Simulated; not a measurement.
# How long does CCSD(T) take for CH5Al2N?

CH5Al2N (SMILES [AlH2][N]1[CH2][AlH]1) has 9 atoms, and is taken here as neutral and with spin multiplicity 1. A run at the CCSD(T)/def2-TZVPP level (216 basis functions) finished in 62 s, on 2 threads of an Arm Neoverse V2. Every run below took under five minutes.

Neighbour distances include: Al–N 1.76 to 1.77 Å, Al–C 1.90 Å, C–N 1.53 Å, Al–H 1.57 to 1.59 Å. Single points, computed with an electronic-structure code. Hardware for each run: 2 threads of an Arm Neoverse V2.

| Method | Basis | Energy (hartree) | Correlation energy (hartree) | HOMO–LUMO gap (eV) | Dipole (D) | Wall time | Notes |
| --- | --- | --- | --- | --- | --- | --- | --- |
| LDA | def2-TZVPP (216 functions) | −577.80303 | – | 3.35 | – | 1.5 s |  |
| revPBE-D4 | def2-TZVPP (216 functions) | −580.62888 | – | 3.48 | – | 2.6 s |  |
| B97M-V | def2-TZVPP (216 functions) | −580.63236 | – | 3.84 | – | 13 s |  |
| r²SCAN-D4 | def2-TZVPP (216 functions) | −580.63719 | – | 3.95 | 2.10 | 7.0 s | also forces |
| HSE06-D4 | def2-TZVPP (216 functions) | −580.38684 | – | 4.56 | – | 4.0 s |  |
| LC-ωPBE | def2-TZVPP (216 functions) | −580.51373 | – | 9.97 | – | 3.2 s |  |
| PBE0-D4 | def2-TZVPP (216 functions) | −580.40466 | – | 5.32 | – | 3.7 s |  |
| B2PLYP | def2-TZVPP (216 functions) | −580.43391 | – | – | – | 7.0 s | 12 frozen orbitals |
| MP2 | def2-QZVPP (404 functions) | −579.67478 | −0.57011 | – | – | 21 s | 12 frozen orbitals |
| RPA@PBE | def2-TZVPP (216 functions) | −579.95955 | −0.92426 | – | – | 8.0 s | 12 frozen orbitals |
| CCSD(T) | def2-TZVPP (216 functions) | −579.67719 | −0.59170 | – | – | 62 s | 12 frozen orbitals |

With matching settings and hardware, B2PLYP/def2-TZVPP took about 4.7 times as long as LDA/def2-TZVPP, RPA@PBE/def2-TZVPP about 5.3 times and CCSD(T)/def2-TZVPP about 41 times. No ratio to LDA/def2-TZVPP is drawn for r²SCAN-D4/def2-TZVPP or MP2/def2-QZVPP, since the runs differ in settings.

The CCSD(T)/def2-TZVPP run was launched with `dft run in.yaml --threads 2 --pin off --events-out ev --progress --plain --max-ram 4352MiB`.

Times are wall-clock times, each measured once on a shared host, where other jobs can slow it. The times of the program are those of a development build of December 2026. Unless noted, its times include a search for a lower state from other starts. The results hold for the settings shown, and need not be converged.
